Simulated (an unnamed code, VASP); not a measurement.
# PdS: results and run times by method

The system is a crystal of composition PdS.

Cell: 2 atoms, space group Fm-3m, edges of 3.573 Å, angles of 120°, 120° and 90°, 16.13 Å³ per atom. Single points with forces, stress, bands on a path, DOS, Bader charges and populations, run with the unnamed code. Settings: a 22×22×22 k mesh; no spin polarisation. Hardware for each run: 1 thread of an Intel Xeon 6975P-C (Granite Rapids).

| Method | Basis | Gap (eV) | Pressure (GPa) | Wall time | Notes |
| --- | --- | --- | --- | --- | --- |
| PBE | PAW, 420 eV | none | 0.0 | 55 s | also fields on a grid |
| PBEsol | PAW, 420 eV | none | −6.5 | 53 s | also fields on a grid |
| r²SCAN | PAW, 500 eV | none | −2.1 | 96 s |  |

No ratio to PBE is drawn for r²SCAN, since the runs differ in settings.

Another cell: 2 atoms, space group Fm-3m, edges of 3.596 Å, angles of 60°, 16.44 Å³ per atom. Single point with populations, run with VASP 6.6.1. Settings: plane waves to 400 eV with PAW (Pd, S); a 6×6×6 k mesh; spin-polarised. HSE06 result: no gap, pressure −5.7 GPa.

Starting cell: 2 atoms, space group Fm-3m, edges of 3.513 Å, angles of 60°, 15.33 Å³ per atom. Relaxation of cell and atoms, run with the unnamed code. Settings: plane waves to 500 eV with PAW; a 14×14×14 k mesh; no spin polarisation. r²SCAN took 26 s on 1 thread of an Arm Neoverse V2. Result: relaxed volume 15.88 Å³/atom, no gap.

Each step of the HSE06 run was launched with `mpirun -np 1 vasp_std > vasp.out`.

Each time is the wall time of a single run on a host shared with other jobs, which makes it rough. The unnamed code was a development build of December 2026, and later builds may differ in speed. Results belong to these settings; their convergence is not shown here.
